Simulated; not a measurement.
What PBE and RPA@PBE cost for C4H12Cu4

C4H12Cu4 has 20 atoms, and is taken here as neutral and with spin multiplicity 1. A run at the RPA@PBE/def2-SVP level (240 basis functions) needed 18 s, on 4 threads of an Arm Neoverse V2, building on an earlier run.

Neighbour distances: Cu–Cu 2.33 to 3.29 Å, Cu–C 2.01 to 2.04 Å, Cu–H 2.02 Å, C–H 1.11 to 1.12 Å. Single points, computed with an electronic-structure code. Settings: no search from other starts. Each one ran with 4 threads of an Arm Neoverse V2.

Method     Basis                      Energy (hartree)  Correlation energy (hartree)  HOMO–LUMO gap (eV)  Dipole (D)  Wall time  Notes
PBE-D4     def2-SVP (240 functions)   −6719.58278       –                             3.44                –           6.5 s      started from an earlier run
r²SCAN-D4  def2-TZVP (376 functions)  −6721.78995       –                             3.58                0.03        26 s       started from an earlier run; also forces
HF         STO-3G (104 functions)     −6637.40053       –                             4.76                –           12 s
HSE06-D4   def2-TZVP (376 functions)  −6720.71120       –                             4.98                –           27 s       started from an earlier run
PBE0-D4    def2-SVP (240 functions)   −6719.61372       –                             5.92                –           10 s       started from an earlier run
PBE-QIDH   def2-TZVP (376 functions)  −6719.55665       –                             –                   –           41 s       40 frozen orbitals; started from an earlier run
MP2        def2-SVP (240 functions)   −6715.13634       −2.00245                      –                   –           10 s       40 frozen orbitals; started from an earlier run
RPA@PBE    def2-SVP (240 functions)   −6715.72437       −2.75343                      –                   –           18 s       40 frozen orbitals; started from an earlier run

No ratio to PBE-D4/def2-SVP is drawn for the higher levels, because of different settings or a start from an earlier run.

The RPA@PBE/def2-SVP run was launched with:
    dft run in.yaml --threads 4 --pin off --events-out ev --progress --plain --max-ram 6963MiB

Times are wall-clock times, each measured once on a shared host, where other jobs can slow it. The times of the program are those of a development build of December 2026. The results hold for the settings shown, and need not be converged.
